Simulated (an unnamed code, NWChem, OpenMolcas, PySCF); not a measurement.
What PBE and CCSD(T) cost for C3H4O

C3H4O has 8 atoms, and is taken here with a charge of −1 and with spin multiplicity 2. A run at the CCSD(T)/def2-SVPD level (115 basis functions) took 1.9 min in the unnamed code, on 1 thread of an Intel Xeon 6975P-C (Granite Rapids).

Neighbour distances: C–O 1.41 Å, C–C 1.20 to 1.46 Å, O–H 0.96 Å, C–H 1.06 to 1.10 Å. Single points, computed with the unnamed code. Settings: def2-SVPD (115 functions); unrestricted. Hardware for each run: 1 thread of an Intel Xeon 6975P-C (Granite Rapids).

Method   Energy (hartree)  Correlation energy (hartree)  Wall time  Notes
BLYP     −191.61512        –                             8.4 s
PBE      −191.44591        –                             9.6 s
r²SCAN   −191.55682        –                             19 s
HF       −190.49129        –                             12 s
B3LYP    −191.68116        –                             13 s
PBE0     −191.44809        –                             13 s
ωB97M-V  −191.58456        –                             77 s
B2PLYP   −191.48202        –                             14 s       4 frozen orbitals
MP2      −191.11199        −0.62071                      10 s       4 frozen orbitals
RPA@PBE  −191.43152        −0.98090                      18 s       4 frozen orbitals
CCSD(T)  −191.16469        −0.67340                      1.9 min    4 frozen orbitals

No ratio to PBE is drawn for the higher levels, because of different settings or searches for a lower state. The highest filled level lies above zero in at least one run, where the extra charge is then held only by the finite basis. MP2 gives 92 % of the correlation energy of CCSD(T).

The geometry is the same as above. Single points, computed with PySCF 2.14.0. Settings: def2-SVPD (115 functions); unrestricted.

Method  Energy (hartree)  Hardware                   Notes
PBE     −191.44591        1 thread, Arm Neoverse V2
r²SCAN  −191.55682        1 thread, Arm Neoverse V2
B3LYP   −191.68116        1 thread, Arm Neoverse V1
B2PLYP  −191.48202        1 thread, Arm Neoverse V1  4 frozen orbitals

The highest filled level lies above zero in at least one run, where the extra charge is then held only by the finite basis.

The geometry is the same as above. Single points, computed with OpenMolcas 26.06. Settings: def2-SVPD (115 functions); unrestricted. Each run used 1 thread of an Arm Neoverse V1.

Method  Energy (hartree)
PBE     −191.44591
r²SCAN  −191.55681
HF      −190.49129
B3LYP   −191.68116

The highest filled level lies above zero in at least one run, where the extra charge is then held only by the finite basis.

The geometry is the same as above. Single points, run with NWChem 7.3.0. Settings: def2-SVPD (115 functions); unrestricted. Each run used 1 thread of an AMD EPYC 9R45 (Zen 5).

Method  Energy (hartree)  Correlation energy (hartree)  Notes
PBE     −191.44591        –
r²SCAN  −191.55682        –
HF      −190.49129        –
B3LYP   −191.68116        –
MP2     −191.11199        −0.62071                      4 frozen orbitals

The highest filled level lies above zero in at least one run, where the extra charge is then held only by the finite basis.

The CCSD(T) run was launched with:
    dft run job.yaml --threads 1 --pin off --max-ram 3480MiB --events-out events.jsonl --progress --plain --runs-dir runs

Each time is the wall time of a single run on a shared host, where other jobs can slow it. The times of the unnamed code are those of a development build of December 2026. Unless noted, its times include a search for a lower state from other starts. Results belong to these settings; their convergence is not shown here.
